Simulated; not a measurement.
# How long does PBE0 take for GaNH3F3?

GaNH3F3 has 8 atoms, and is taken here with a charge of +1 and with spin multiplicity 2. A run at the PBE0-D4/def2-TZVP level (190 basis functions) finished in 13 s, on 4 threads of an Arm Neoverse V2, building on an earlier run.

Neighbour distances: Ga–F 1.77 Å, Ga–N 2.08 Å, N–H 1.03 Å. Single points, computed with an electronic-structure code. Settings: def2-TZVP (190 functions); unrestricted; no search from other starts; started from an earlier run. Hardware for each run: 4 threads of an Arm Neoverse V2.
- PBE-D4: 4.2 s; energy −2280.20757 hartree
- r²SCAN-D4: 16 s; energy −2280.67722 hartree
- PBE0-D4: 13 s; energy −2280.21423 hartree

No ratio to PBE-D4 is drawn for r²SCAN-D4 or PBE0-D4, because of a start from an earlier run.

The PBE0-D4 run was launched with `dft run in.yaml --threads 4 --pin off --events-out ev --progress --plain --max-ram 3916MiB`.

Times are wall-clock times, each measured once on a host shared with other jobs, which makes it rough. The times of the program are those of a development build of December 2026. Results belong to these settings; their convergence is not shown here.
